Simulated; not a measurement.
# The cost of calculations on Ga30B2As32

The system is a supercell of composition Ga30B2As32. A run at the HSE06 level (64 atoms, 1×1×1 shifted k mesh) needed 57 s, on one NVIDIA GB300 GPU and 8 threads of an Arm Neoverse V2.

Cell: 64 atoms, edges of 11.320 Å, angles of 90°, 22.67 Å³ per atom. Single points with forces, populations and analysis of states, computed with an electronic-structure code. Settings: a 1×1×1 shifted k mesh; no spin polarisation; symmetry off. Hardware for each run: one NVIDIA GB300 GPU and 8 threads of an Arm Neoverse V2.

| Method | Basis | Gap (eV) | Largest force (eV/Å) | Wall time |
| --- | --- | --- | --- | --- |
| r²SCAN | PAW, 500 eV | 1.54 | 0.142 | 7.6 s |
| HSE06 | PAW, 420 eV | – | 0.046 | 57 s |

No cost ratio is given, since the runs differ in settings. At one k point in this cell, the results of HSE06 may be off.

The HSE06 run was launched with `dft run in.yaml --threads 8 --pin off --max-ram 118750MiB --runs-dir r --events-out ev --progress --plain --backend cuda --devices 0,`.

Each time is the wall time of a single run on a host shared with other jobs, which makes it rough. Other jobs may have used the GPU too. The program was a development build of December 2026, and later builds may differ in speed. Gaps lie between the cell's highest filled and lowest empty level on the k mesh. Results belong to these settings; their convergence is not shown here.
